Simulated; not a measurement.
# Timings for C4H4BFN2: r²SCAN, CCSD(T) and more

C4H4BFN2 (SMILES Bc1ccnc(F)n1) has 12 atoms, and is taken here as neutral and with spin multiplicity 1. A run at the CCSD(T)/def2-SVP level (132 basis functions) took 35 s, on 2 threads of an Intel Xeon at 2.7 GHz. Every run below took under a minute.

Neighbour distances include: C–F 1.33 Å, C–N 1.32 to 1.36 Å, C–C 1.41 Å, B–C 1.57 Å. Single points, run with an electronic-structure code. Hardware for each run: 2 threads of an Intel Xeon at 2.7 GHz.
- MP2 (def2-TZVPP, 304 functions; 8 frozen orbitals): 14 s; energy −388.29044 hartree, correlation energy −1.34514 hartree
- CCSD(T) (def2-SVP, 132 functions; 8 frozen orbitals): 35 s; energy −387.66315 hartree, correlation energy −1.16569 hartree

No ratio is drawn from the two times, since the runs differ in settings.

Another geometry was used too. Neighbour distances include: C–F 1.33 Å, C–N 1.31 to 1.34 Å, C–C 1.39 to 1.40 Å, B–C 1.57 Å. Single point, run with an electronic-structure code. Settings: def2-SVP (132 functions); no search from other starts. r²SCAN-D4 took 2.8 s on 2 threads of an Intel Xeon at 2.7 GHz. Result: energy −388.49660 hartree, HOMO–LUMO gap 2.69 eV.

The CCSD(T)/def2-SVP run was launched with `dft run input.yaml --threads 2 --pin off --max-ram 5220MiB --events-out events.jsonl --progress --plain --runs-dir runs`.

Times are wall-clock times, each measured once on a shared host, where other jobs can slow it. The times of the program are those of a development build of December 2026. Unless noted, its times include a search for a lower state from other starts. The results hold for the settings shown, and need not be converged.
